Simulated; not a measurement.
# How long does CCSD(T) take for C2H9ClGeSi?

C2H9ClGeSi (SMILES [CH3][GeH2][CH2][SiH2]Cl) has 14 atoms, and is taken here as neutral and with spin multiplicity 1. A run at the CCSD(T)/def2-SVP level (141 basis functions) needed 6.0 s, on 4 threads of an AMD EPYC 9R45 (Zen 5). Every run below took under ten seconds.

Neighbour distances include: Ge–C 1.96 to 1.99 Å, Si–Cl 2.10 Å, Si–C 1.87 Å, Ge–H 1.55 Å. Single points, computed with an electronic-structure code. Each run used 4 threads of an AMD EPYC 9R45 (Zen 5).
- MP2 (def2-TZVPP, 320 functions; 21 frozen orbitals): 2.6 s; energy −2905.83130 hartree, correlation energy −0.93474 hartree
- CCSD(T) (def2-SVP, 141 functions; 21 frozen orbitals): 6.0 s; energy −2905.12515 hartree, correlation energy −0.84254 hartree

No cost ratio is given, since the runs differ in settings.

Another geometry was used too. Neighbour distances include: Ge–C 1.96 to 1.98 Å, Si–Cl 2.02 Å, Si–C 1.89 Å, Ge–H 1.51 Å. Single point, run with an electronic-structure code. Settings: def2-SVP (141 functions); no search from other starts. r²SCAN-D4 took 0.66 s on 4 threads of an AMD EPYC 9R45 (Zen 5). Result: energy −2907.71337 hartree.

The CCSD(T)/def2-SVP run was launched with `dft run input.yaml --threads 4 --pin off --max-ram 7830MiB --events-out events.jsonl --progress --plain --runs-dir runs`.

Each time is the wall time of a single run on a host shared with other jobs, which makes it rough. The program was a development build of December 2026, and later builds may differ in speed. Unless noted, its times include a search for a lower state from other starts. Results belong to these settings; their convergence is not shown here.
